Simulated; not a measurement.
# The cost of calculations on GeP2O7

The system is a periodic cell of composition GeP2O7. A run at the r²SCAN level (20 atoms, 5×4×3 k mesh) finished in 2.3 min, on 1 thread of an Arm Neoverse V1. Every run below took under five minutes.

Cell: 20 atoms, space group P-1, edges of 4.669, 6.736 and 7.757 Å, angles of 91.5°, 92.9° and 105.3°, 11.74 Å³ per atom. Single points with forces and stress, run with an electronic-structure code. Settings: no spin polarisation.

| Method | Basis | k mesh | Gap (eV) | Pressure (GPa) | Largest force (eV/Å) | Wall time | Hardware | Notes |
| --- | --- | --- | --- | --- | --- | --- | --- | --- |
| PBE | PAW, 420 eV | 4×4×2 | 4.39 | 8.4 | 0.720 | 14 s | 1 thread, AMD EPYC 9R14 (Zen 4) |  |
| r²SCAN | PAW, 500 eV | 5×4×3 | 5.16 | 1.1 | 0.251 | 2.3 min | 1 thread, Arm Neoverse V1 | also populations and field gradients |

No ratio is drawn from the two times, since the runs differ in hardware and settings.

The r²SCAN run was launched with `dft run input.yaml --threads 1 --pin off --max-ram 2560MiB --backend cpu --events-out ev --progress --plain --runs-dir out`.

Times are wall-clock times, each measured once on a shared host, where other jobs can slow it. The program was a development build of December 2026, and later builds may differ in speed. Gaps are read on the k mesh, which can miss the band edges. The results hold for the settings shown, and need not be converged.
